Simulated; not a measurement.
# How long does CCSD(T) take for AlN2?

AlN2 has 3 atoms, and is taken here as neutral and with spin multiplicity 2. A run at the CCSD(T)/def2-TZVPP level (104 basis functions) needed 2.1 s, on 4 threads of an Arm Neoverse V2, building on an earlier run. Every run below took under ten seconds.

Neighbour distances: Al–N 2.15 Å, N–N 1.16 Å. Single points, run with an electronic-structure code. Settings: unrestricted; no search from other starts; started from an earlier run. Hardware for each run: 4 threads of an Arm Neoverse V2.

| Method | Basis | Energy (hartree) | Correlation energy (hartree) | Dipole (D) | Wall time | Notes |
| --- | --- | --- | --- | --- | --- | --- |
| LDA | def2-TZVP (99 functions) | −350.01856 | – | – | 0.40 s |  |
| PBE-D4 | def2-TZVP (99 functions) | −351.69259 | – | 0.79 | 0.70 s | also forces |
| r²SCAN-D4 | def2-TZVP (99 functions) | −351.85297 | – | – | 1.5 s |  |
| LC-ωPBE | def2-TZVP (99 functions) | −351.76542 | – | – | 1.2 s |  |
| PBE0-D4 | def2-TZVP (99 functions) | −351.70252 | – | – | 0.70 s |  |
| CCSD(T) | def2-TZVPP (104 functions) | −351.29604 | −0.46002 | – | 2.1 s | 7 frozen orbitals |

No ratio to PBE-D4/def2-TZVP is drawn for the higher levels, since the runs differ in settings.

The CCSD(T)/def2-TZVPP run was launched with `dft run in.yaml --threads 4 --pin off --events-out ev --progress --plain --max-ram 3916MiB`.

Times are wall-clock times, each measured once on a host shared with other jobs, which makes it rough. The program was a development build of December 2026, and later builds may differ in speed. Results belong to these settings; their convergence is not shown here.
